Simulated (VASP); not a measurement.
# What PBE and r²SCAN cost for AuAl15N16

The system is a supercell of composition AuAl15N16. A run at the r²SCAN level (32 atoms, 4×4×2 k mesh) took 21 min in VASP, with 1 MPI rank on an Intel Xeon Platinum 8559C (Emerald Rapids).

Cell: 32 atoms, edges of 6.226, 6.226 and 9.962 Å, angles of 90°, 90° and 120°, 10.45 Å³ per atom. Single points with forces and stress, run with VASP 6.6.1. Settings: a 4×4×2 k mesh; no spin polarisation.

| Method | Basis | Gap (eV) | Pressure (GPa) | Largest force (eV/Å) | Wall time | Hardware | Notes |
| --- | --- | --- | --- | --- | --- | --- | --- |
| PBE | PAW (Al, Au, N), 520 eV | none | 8.8 | 0.023 | 5.4 min | 1 MPI rank, Intel Xeon Platinum 8488C (Sapphire Rapids) | also fields on a grid |
| r²SCAN | PAW (Al, Au, N), 580 eV | none | 4.3 | 0.119 | 21 min | 1 MPI rank, Intel Xeon Platinum 8559C (Emerald Rapids) | also field gradients |

No ratio is drawn from the two times, since the runs differ in hardware and settings. The time of r²SCAN includes a first step with PBE, which took 5.5 min.

Each step of the r²SCAN run was launched with `mpirun -np 1 vasp_std > vasp.out`.

Times are wall-clock times, each measured once on a host shared with other jobs, which makes it rough. The results hold for the settings shown, and need not be converged.
